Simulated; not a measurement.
How long does CCSD(T) take for GaNO2F2?

GaNO2F2 (SMILES O=N[O][Ga]([F])[F]) has 6 atoms, and is taken here as neutral and with spin multiplicity 1. A run at the CCSD(T)/def2-SVP level (102 basis functions) needed 17 s, on 1 thread of an Intel Xeon 6975P-C (Granite Rapids). Every run below took under a minute.

Neighbour distances: Ga–F 1.73 Å, Ga–O 1.80 Å, N–O 1.16 to 1.41 Å. Single points, run with an electronic-structure code. Hardware for each run: 1 thread of an Intel Xeon 6975P-C (Granite Rapids).

Method   Basis                       Energy (hartree)  Correlation energy (hartree)  HOMO–LUMO gap (eV)  Dipole (D)  Wall time  Notes
PBE0     def2-TZVPD (251 functions)  −2329.27586       –                             5.89                0.01        13 s       also forces
MP2      def2-TZVPP (203 functions)  −2327.86325       −1.38220                      –                   –           7.8 s      14 frozen orbitals
CCSD(T)  def2-SVP (102 functions)    −2326.85294       −1.13576                      –                   –           17 s       14 frozen orbitals

No ratio to PBE0/def2-TZVPD is drawn for MP2/def2-TZVPP or CCSD(T)/def2-SVP, since the runs differ in settings.

Another geometry was used too. Neighbour distances: Ga–F 1.73 to 1.74 Å, Ga–O 1.79 Å, N–O 1.17 to 1.41 Å. Single point, computed with an electronic-structure code. Settings: def2-SVP (102 functions); no search from other starts. r²SCAN-D4 took 2.1 s on 1 thread of an Intel Xeon 6975P-C (Granite Rapids). Result: energy −2328.99847 hartree, HOMO–LUMO gap 3.34 eV.

The CCSD(T)/def2-SVP run was launched with:
    dft run input.yaml --threads 1 --pin off --max-ram 2610MiB --events-out events.jsonl --progress --plain --runs-dir runs

Times are wall-clock times, each measured once on a shared host, where other jobs can slow it. The program was a development build of December 2026, and later builds may differ in speed. Unless noted, its times include a search for a lower state from other starts. Results belong to these settings; their convergence is not shown here.
